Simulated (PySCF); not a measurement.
How long does CCSD(T) take for Al2OF4?

Al2OF4 has 7 atoms, and is taken here as neutral and with spin multiplicity 1. A run at the CCSD(T)/6-31G* level (106 basis functions) finished in 92 s in PySCF, on 1 thread of an Intel Xeon at 2.7 GHz. Every run below took under five minutes.

Neighbour distances: Al–F 1.63 to 1.64 Å, Al–O 1.66 Å. Single points, run with PySCF 2.14.0. Hardware for each run: 1 thread of an Intel Xeon at 2.7 GHz.

Method   Basis                     Energy (hartree)  Correlation energy (hartree)  HOMO–LUMO gap (eV)  Dipole (D)  Wall time  Notes
HF       def2-SVP (106 functions)  −956.35517        –                             16.13               0.07        9.9 s      also forces
B3LYP    6-31G* (106 functions)    −959.85267        –                             7.94                0.06        48 s       also forces
PBE0     def2-SVP (106 functions)  −958.65178        –                             8.75                0.06        61 s       also forces
CCSD(T)  6-31G* (106 functions)    −957.84491        −0.98695                      –                   –           92 s       15 frozen orbitals

With matching settings and hardware, PBE0/def2-SVP took about 6.1 times as long as HF/def2-SVP. No ratio to HF/def2-SVP is drawn for B3LYP/6-31G* or CCSD(T)/6-31G*, since the runs differ in settings.

The CCSD(T)/6-31G* run was launched with:
    OMP_NUM_THREADS=1 python calc.py

Each time is the wall time of a single run on a shared host, where other jobs can slow it. Results belong to these settings; their convergence is not shown here.
